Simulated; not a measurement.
Mn2O at 9 levels of theory: results, times and hardware

Mn2O has 3 atoms, and is taken here with a charge of +1 and with spin multiplicity 6, which need not be its ground state. A run at the RPA@PBE/def2-TZVP level (121 basis functions) took 11 s, on 4 threads of an Intel Xeon at 2.5 GHz, building on an earlier run. Every run below took under five minutes.

Neighbour distances: Mn–O 1.68 to 1.96 Å. Single points, run with an electronic-structure code. Settings: unrestricted; no search from other starts. Hardware for each run: 4 threads of an Intel Xeon at 2.5 GHz.

Method        Basis                      Energy (hartree)  Correlation energy (hartree)  Wall time  Notes
PBE-D4        def2-TZVP (121 functions)  −2376.42845       –                             14 s       started from an earlier run
B97M-V        def2-TZVP (121 functions)  −2376.41376       –                             67 s       started from an earlier run
r²SCAN-D4     def2-TZVP (121 functions)  −2376.90546       –                             80 s       started from an earlier run
HF            6-31G (63 functions)       −2373.92478       –                             6.0 s
B3LYP-D4      def2-TZVP (121 functions)  −2377.01681       –                             30 s       started from an earlier run
CAM-B3LYP-D4  def2-TZVP (121 functions)  −2377.04874       –                             22 s       started from an earlier run
HSE06-D4      def2-TZVP (121 functions)  −2376.43414       –                             29 s       started from an earlier run
B2PLYP        def2-TZVP (121 functions)  −2376.50515       –                             21 s       11 frozen orbitals; started from an earlier run
RPA@PBE       def2-TZVP (121 functions)  −2375.62381       −1.59174                      11 s       11 frozen orbitals; started from an earlier run

No ratio to PBE-D4/def2-TZVP is drawn for the higher levels, because of a start from an earlier run. ⟨S²⟩ of the unrestricted determinant reaches 11.74, against 8.75 for a pure spin state.

The RPA@PBE/def2-TZVP run was launched with:
    dft run in.yaml --threads 4 --pin off --events-out ev --progress --plain --max-ram 3916MiB

Each time is the wall time of a single run on a host shared with other jobs, which makes it rough. The program was a development build of December 2026, and later builds may differ in speed. Results belong to these settings; their convergence is not shown here.
